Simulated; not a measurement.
# The cost of calculations on GePNH6O

GePNH6O (SMILES OP[NH][GeH3]) has 10 atoms, and is taken here as neutral and with spin multiplicity 1. A run at the r²SCAN-D4/def2-SVP level (108 basis functions) finished in 2.5 s, on 2 threads of an Arm Neoverse V1.

Neighbour distances include: Ge–N 1.82 Å, P–O 1.65 Å, P–N 1.70 Å, Ge–H 1.49 to 1.50 Å. Single points, computed with an electronic-structure code. Each one ran with 2 threads of an Arm Neoverse V1.

| Method | Basis | Energy (hartree) | Wall time | Notes |
| --- | --- | --- | --- | --- |
| r²SCAN-D4 | def2-SVP (108 functions) | −2551.37861 | 2.5 s | no search from other starts |
| HF | STO-3G (43 functions) | −2519.75958 | 0.24 s |  |

No cost ratio is given, since the runs differ in settings.

The r²SCAN-D4/def2-SVP run was launched with `dft run input.yaml --threads 2 --pin off --max-ram 4350MiB --events-out events.jsonl --progress --plain --runs-dir runs`.

Each time is the wall time of a single run on a host shared with other jobs, which makes it rough. The times of the program are those of a development build of December 2026. Unless noted, its times include a search for a lower state from other starts. The results hold for the settings shown, and need not be converged.
